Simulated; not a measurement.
What PBE and RPA@PBE cost for Cd5O5

Cd5O5 has 10 atoms, and is taken here as neutral and with spin multiplicity 1. A run at the RPA@PBE/def2-SVP level (225 basis functions) finished in 11 s, on 4 threads of an Intel Xeon 6975P-C (Granite Rapids), building on an earlier run. Every run below took under a minute.

Neighbour distances: Cd–Cd 2.69 to 3.12 Å, Cd–O 1.98 to 2.48 Å, O–O 1.39 to 1.43 Å. Single points, computed with an electronic-structure code. Settings: no search from other starts. Hardware for each run: 4 threads of an Intel Xeon 6975P-C (Granite Rapids).

Method     Basis                      Energy (hartree)  Correlation energy (hartree)  HOMO–LUMO gap (eV)  Dipole (D)  Wall time  Notes
PBE-D4     def2-SVP (225 functions)   −1214.02710       –                             1.36                –           2.5 s      core potential; started from an earlier run
r²SCAN-D4  def2-TZVP (355 functions)  −1215.12839       –                             1.66                –           8.5 s      core potential; started from an earlier run
HF         STO-3G (160 functions)     −27427.26032      –                             7.44                –           4.6 s
HSE06-D4   def2-TZVP (355 functions)  −1214.54910       –                             2.26                4.82        16 s       core potential; started from an earlier run; also forces
PBE0-D4    def2-SVP (225 functions)   −1213.91501       –                             2.96                –           5.5 s      core potential; started from an earlier run
MP2        def2-SVP (225 functions)   −1210.77314       −2.84628                      –                   –           7.0 s      5 frozen orbitals; core potential; started from an earlier run
RPA@PBE    def2-SVP (225 functions)   −1211.61844       −3.91143                      –                   –           11 s       5 frozen orbitals; core potential; started from an earlier run

No ratio to PBE-D4/def2-SVP is drawn for the higher levels, because of different settings or a start from an earlier run.

The RPA@PBE/def2-SVP run was launched with:
    dft run in.yaml --threads 4 --pin off --events-out ev --progress --plain --max-ram 4787MiB

Times are wall-clock times, each measured once on a shared host, where other jobs can slow it. The times of the program are those of a development build of December 2026. Results belong to these settings; their convergence is not shown here.
